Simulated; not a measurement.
The cost of calculations on C3H4BNO3

C3H4BNO3 (SMILES OB(O)c1cnoc1) has 12 atoms, and is taken here as neutral and with spin multiplicity 1. A run at the r²SCAN-D4/def2-SVP level (132 basis functions) took 1.6 s, on 4 threads of an Arm Neoverse V1. Every run below took under ten seconds.

Neighbour distances include: N–O 1.35 Å, C–O 1.33 Å, C–N 1.30 Å, B–O 1.35 to 1.36 Å. Single points, computed with an electronic-structure code. Hardware for each run: 4 threads of an Arm Neoverse V1.

Method     Basis                     Energy (hartree)  Wall time  Notes
r²SCAN-D4  def2-SVP (132 functions)  −421.52677        1.6 s      no search from other starts
HF         STO-3G (44 functions)     −414.25520        0.16 s

No cost ratio is given, since the runs differ in settings.

The r²SCAN-D4/def2-SVP run was launched with:
    dft run input.yaml --threads 4 --pin off --max-ram 7830MiB --events-out events.jsonl --progress --plain --runs-dir runs

Times are wall-clock times, each measured once on a shared host, where other jobs can slow it. The times of the program are those of a development build of December 2026. Unless noted, its times include a search for a lower state from other starts. Results belong to these settings; their convergence is not shown here.
